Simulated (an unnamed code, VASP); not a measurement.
# How long does HSE06 take for Mg63VSi32?

The system is a supercell of composition Mg63VSi32. A run at the HSE06 level (96 atoms, 1×1×1 shifted k mesh) took 1.7 min in the unnamed code, on one NVIDIA GB200 GPU and 8 threads of an Arm Neoverse V2.

Cell: 96 atoms, edges of 12.649 Å, angles of 90°, 21.08 Å³ per atom. Single point with forces, populations and analysis of states, run with the unnamed code. Settings: plane waves to 420 eV with PAW; a 1×1×1 shifted k mesh; spin-polarised; symmetry off; total moment held. HSE06 took 1.7 min on one NVIDIA GB200 GPU and 8 threads of an Arm Neoverse V2. Result: largest force 0.421 eV/Å.

At one k point in this cell, the results of HSE06 may be off.

Cell: 96 atoms, edges of 12.649 Å, angles of 90°, 21.08 Å³ per atom. Its atoms' positions may differ from those above. Single point with forces, stress and populations, computed with VASP 6.6.1. Settings: plane waves to 520 eV with PAW (Mg, Si, V_sv); a 1×1×1 shifted k mesh; spin-polarised; symmetry off; PBEsol. Result: gap 0.17 eV, pressure −0.3 GPa, largest force 0.077 eV/Å, net moment 2.87 μB.

The HSE06 run was launched with `dft run in.yaml --threads 8 --pin off --max-ram 118750MiB --runs-dir r --events-out ev --progress --plain --backend cuda --devices 0, --max-vram 170GiB`.

Times are wall-clock times, each measured once on a host shared with other jobs, which makes it rough. Other jobs may have used the GPU too. The times of the unnamed code are those of a development build of December 2026. With spin, its times can include a search for a lower state. Gaps lie between the cell's highest filled and lowest empty level on the k mesh. The results hold for the settings shown, and need not be converged.
